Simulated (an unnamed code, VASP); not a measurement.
# The cost of calculations on MnSe

The system is a crystal of composition MnSe.

Cell: 4 atoms, space group P6_3/mmc, edges of 3.859, 3.859 and 5.972 Å, angles of 90°, 90° and 120°, 19.26 Å³ per atom. Single points with forces and stress, computed with the unnamed code. Settings: a 12×12×8 k mesh; spin-polarised.

| Method | Basis | Gap (eV) | Pressure (GPa) | Net moment (μB) | Wall time | Hardware | Notes |
| --- | --- | --- | --- | --- | --- | --- | --- |
| PBE | PAW, 420 eV | none | −20.2 | 0.00 | 21 s | 1 thread, Arm Neoverse V2 | total moment held |
| PBEsol | PAW, 420 eV | none | −4.7 | 8.63 | 3.5 min | 1 thread, Arm Neoverse V2 | also populations and analysis of states |
| r²SCAN | PAW, 500 eV | 1.15 | 1.9 | 0.00 | 3.4 min | 1 thread, Arm Neoverse V1 | also populations |

No ratio to PBE is drawn for r²SCAN, since the runs differ in hardware and settings.

Another cell: 4 atoms, space group P6_3/mmc, edges of 3.694, 3.694 and 6.043 Å, angles of 90°, 90° and 60°, 17.85 Å³ per atom. Single point with forces, stress and populations, computed with VASP 6.6.1. Settings: plane waves to 400 eV with PAW (Mn_pv, Se); a 3×3×2 k mesh; spin-polarised. HSE06 result: gap 0.83 eV, pressure 15.8 GPa.

HSE06 includes a first step with PBE.

Each step of the HSE06 run was launched with `mpirun -np 1 vasp_std > vasp.out`.

Times are wall-clock times, each measured once on a host shared with other jobs, which makes it rough. The times of the unnamed code are those of a development build of December 2026. With spin, its times can include a search for a lower state. Gaps are read on the k mesh, which can miss the band edges. Some runs may not have reached the lowest state. Results belong to these settings; their convergence is not shown here.
